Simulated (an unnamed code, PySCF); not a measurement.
# The cost of calculations on C10ClCo2O9Rh

C10ClCo2O9Rh has 23 atoms, and is taken here with a charge of +1 and with spin multiplicity 2. A run at the PBE0/def2-SVP level (377 basis functions) took 82 s in the unnamed code, on 8 threads of an Intel Xeon Platinum 8488C (Sapphire Rapids).

Neighbour distances include: Rh–Co 2.57 to 2.58 Å, Co–Co 2.47 Å, Rh–C 1.90 to 2.03 Å, Co–C 1.76 to 1.91 Å. Single point, run with the unnamed code. Settings: def2-SVP (377 functions); unrestricted; core potential. PBE0 took 82 s on 8 threads of an Intel Xeon Platinum 8488C (Sapphire Rapids). Result: energy −4391.16307 hartree.

⟨S²⟩ of the unrestricted determinant reaches 0.91, against 0.75 for a pure spin state.

Another geometry was used too. Neighbour distances include: Rh–Co 2.54 Å, Co–Co 2.44 Å, Rh–C 1.91 to 2.05 Å, Co–C 1.79 to 1.96 Å. Single point, computed with PySCF 2.14.0. Settings: Stuttgart-RSC (406 functions); unrestricted; density fitting with def2-universal-jkfit; core potential. HF result: energy −1911.00690 hartree.

⟨S²⟩ of the unrestricted determinant reaches 3.34, against 0.75 for a pure spin state.

The PBE0/def2-SVP run was launched with `dft run input.yaml --threads 8 --pin off --max-ram 20880MiB --events-out events.jsonl --progress --plain --runs-dir runs`.

Each time is the wall time of a single run on a shared host, where other jobs can slow it. The unnamed code was a development build of December 2026, and later builds may differ in speed. Unless noted, its times include a search for a lower state from other starts. The results hold for the settings shown, and need not be converged.
